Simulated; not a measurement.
# Timings for AgPH3Cl: PBE, PBE0 and more

AgPH3Cl has 6 atoms, and is taken here as neutral and with spin multiplicity 3, which need not be its ground state. A run at the PBE0-D4/def2-TZVP level (132 basis functions) took 7.5 s, on 4 threads of an Arm Neoverse V2. Every run below took under a minute.

Neighbour distances: Ag–Cl 2.28 Å, Ag–P 2.31 Å, P–H 1.41 Å. Single points, computed with an electronic-structure code. Settings: def2-TZVP (132 functions); unrestricted; no search from other starts; core potential. Each one ran with 4 threads of an Arm Neoverse V2.

| Method | Energy (hartree) | Wall time | Notes |
| --- | --- | --- | --- |
| PBE-D4 | −949.91670 | 4.1 s | started from an earlier run |
| r²SCAN-D4 | −950.24220 | 22 s | started from an earlier run |
| PBE0-D4 | −949.95316 | 7.5 s |  |

No ratio to PBE-D4 is drawn for r²SCAN-D4 or PBE0-D4, because of different settings or a start from an earlier run.

The PBE0-D4 run was launched with `dft run in.yaml --threads 4 --pin off --events-out ev --progress --plain --max-ram 3916MiB`.

Each time is the wall time of a single run on a host shared with other jobs, which makes it rough. The times of the program are those of a development build of December 2026. The results hold for the settings shown, and need not be converged.
